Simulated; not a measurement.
# The cost of calculations on AlGeNH6

AlGeNH6 (SMILES [NH2][AlH2-][GeH2+]) has 9 atoms, and is taken here as neutral and with spin multiplicity 1. A run at the r²SCAN-D4/def2-SVP level (94 basis functions) needed 5.4 s, on 1 thread of an AMD EPYC (Zen 3). Every run below took under ten seconds.

Neighbour distances include: Al–Ge 2.53 Å, Al–N 1.77 Å, Ge–H 1.58 Å, Al–H 1.54 to 1.60 Å. Single points, computed with an electronic-structure code. Hardware for each run: 1 thread of an AMD EPYC (Zen 3).

| Method | Basis | Energy (hartree) | HOMO–LUMO gap (eV) | Wall time | Notes |
| --- | --- | --- | --- | --- | --- |
| r²SCAN-D4 | def2-SVP (94 functions) | −2377.32143 | 2.50 | 5.4 s | no search from other starts |
| HF | STO-3G (38 functions) | −2347.93407 | – | 0.93 s |  |

No cost ratio is given, since the runs differ in settings.

The r²SCAN-D4/def2-SVP run was launched with `dft run input.yaml --threads 1 --pin off --max-ram 2610MiB --events-out events.jsonl --progress --plain --runs-dir runs`.

Each time is the wall time of a single run on a host shared with other jobs, which makes it rough. The times of the program are those of a development build of December 2026. Unless noted, its times include a search for a lower state from other starts. Results belong to these settings; their convergence is not shown here.
